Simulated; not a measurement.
# The cost of calculations on C5H9F3

C5H9F3 (SMILES CC(C)(F)CC(F)F) has 17 atoms, and is taken here as neutral and with spin multiplicity 1. A run at the r²SCAN-D4/def2-SVP level (157 basis functions) needed 2.3 s, on 4 threads of an Arm Neoverse V1.

Neighbour distances: C–F 1.36 to 1.40 Å, C–C 1.52 to 1.54 Å, C–H 1.09 to 1.10 Å. Single points, computed with an electronic-structure code. Each one ran with 4 threads of an Arm Neoverse V1.
- r²SCAN-D4 (def2-SVP, 157 functions; no search from other starts): 2.3 s; energy −494.86976 hartree
- HF (STO-3G, 49 functions): 0.22 s; energy −486.40161 hartree

No ratio is drawn from the two times, since the runs differ in settings.

The r²SCAN-D4/def2-SVP run was launched with `dft run input.yaml --threads 4 --pin off --max-ram 7830MiB --events-out events.jsonl --progress --plain --runs-dir runs`.

Each time is the wall time of a single run on a host shared with other jobs, which makes it rough. The program was a development build of December 2026, and later builds may differ in speed. Unless noted, its times include a search for a lower state from other starts. The results hold for the settings shown, and need not be converged.
